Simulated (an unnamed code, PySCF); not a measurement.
How long does CCSD(T) take for C7H10?

C7H10 (SMILES CC1=CC=C(C)C1) has 17 atoms, and is taken here as neutral and with spin multiplicity 1. A run at the CCSD(T)/def2-SVP level (148 basis functions) took 66 s in the unnamed code, on 2 threads of an Arm Neoverse V2.

Neighbour distances: C–C 1.35 to 1.51 Å, C–H 1.09 to 1.11 Å. Single points, computed with the unnamed code. Hardware for each run: 2 threads of an Arm Neoverse V2.

Method   Basis                       Energy (hartree)  Correlation energy (hartree)  Wall time  Notes
MP2      def2-TZVPP (357 functions)  −272.12214        −1.15481                      21 s       7 frozen orbitals
CCSD(T)  def2-SVP (148 functions)    −271.73440        −1.05851                      66 s       7 frozen orbitals

No cost ratio is given, since the runs differ in settings.

Another geometry was used too. Neighbour distances: C–C 1.34 to 1.50 Å, C–H 1.08 to 1.09 Å. NMR calculation, run with PySCF 2.14.0 (with in-house routines). Settings: pcSseg-1 (169 functions); density fitting; B3LYP. Result: mean C shielding 86.6 ppm, mean H shielding 28.79 ppm, HOMO–LUMO gap 5.08 eV.

Neighbour distances: C–C 1.34 to 1.50 Å, C–H 1.08 to 1.09 Å. Single point, computed with the unnamed code. Settings: def2-SVP (148 functions); no search from other starts. r²SCAN-D4 took 3.3 s on 2 threads of an Arm Neoverse V2. Result: energy −272.37106 hartree, HOMO–LUMO gap 3.89 eV.

The CCSD(T)/def2-SVP run was launched with:
    dft run input.yaml --threads 2 --pin off --max-ram 5220MiB --events-out events.jsonl --progress --plain --runs-dir runs

Times are wall-clock times, each measured once on a host shared with other jobs, which makes it rough. The unnamed code was a development build of December 2026, and later builds may differ in speed. Unless noted, its times include a search for a lower state from other starts. The results hold for the settings shown, and need not be converged.
